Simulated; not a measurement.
# C4H9BrO at 3 levels of theory: results, times and hardware

C4H9BrO (SMILES OCCCCBr) has 15 atoms, and is taken here as neutral and with spin multiplicity 1. A run at the CCSD(T)/def2-SVP level (147 basis functions) finished in 43 s, on 4 threads of an Arm Neoverse V1. Every run below took under a minute.

Neighbour distances include: C–Br 1.98 Å, C–O 1.42 Å, C–C 1.52 to 1.53 Å, O–H 0.98 Å. Single points, run with an electronic-structure code. Each one ran with 4 threads of an Arm Neoverse V1.

| Method | Basis | Energy (hartree) | Correlation energy (hartree) | Wall time | Notes |
| --- | --- | --- | --- | --- | --- |
| MP2 | def2-TZVPP (329 functions) | −2805.29416 | −1.21898 | 10 s | 14 frozen orbitals |
| CCSD(T) | def2-SVP (147 functions) | −2804.57606 | −1.08003 | 43 s | 14 frozen orbitals |

No cost ratio is given, since the runs differ in settings.

Another geometry was used too. Neighbour distances include: C–Br 1.96 Å, C–O 1.41 Å, C–C 1.52 to 1.53 Å, O–H 0.96 Å. Single point, computed with an electronic-structure code. Settings: def2-SVP (147 functions); no search from other starts. r²SCAN-D4 took 2.0 s on 4 threads of an Arm Neoverse V1. Result: energy −2806.58965 hartree.

The CCSD(T)/def2-SVP run was launched with `dft run input.yaml --threads 4 --pin off --max-ram 7830MiB --events-out events.jsonl --progress --plain --runs-dir runs`.

Each time is the wall time of a single run on a host shared with other jobs, which makes it rough. The times of the program are those of a development build of December 2026. Unless noted, its times include a search for a lower state from other starts. Results belong to these settings; their convergence is not shown here.
